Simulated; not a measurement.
# Timings for C2H4CuN: PBE, PBE0 and more

C2H4CuN has 8 atoms, and is taken here with a charge of +1 and with spin multiplicity 2. A run at the PBE0-D4/def2-TZVP level (162 basis functions) finished in 4.6 s, on 4 threads of an Arm Neoverse V1, building on an earlier run. Every run below took under ten seconds.

Neighbour distances: Cu–C 1.86 Å, C–N 1.17 to 1.41 Å, Cu–H 1.53 Å, C–H 1.10 Å. Single points, computed with an electronic-structure code. Settings: def2-TZVP (162 functions); unrestricted; no search from other starts; started from an earlier run. Each one ran with 4 threads of an Arm Neoverse V1.

| Method | Energy (hartree) | Wall time |
| --- | --- | --- |
| PBE-D4 | −1773.20702 | 3.4 s |
| r²SCAN-D4 | −1773.52426 | 7.0 s |
| PBE0-D4 | −1773.20713 | 4.6 s |

No ratio to PBE-D4 is drawn for r²SCAN-D4 or PBE0-D4, because of a start from an earlier run.

The PBE0-D4 run was launched with `dft run in.yaml --threads 4 --pin off --events-out ev --progress --plain --max-ram 3916MiB`.

Each time is the wall time of a single run on a host shared with other jobs, which makes it rough. The program was a development build of December 2026, and later builds may differ in speed. Results belong to these settings; their convergence is not shown here.
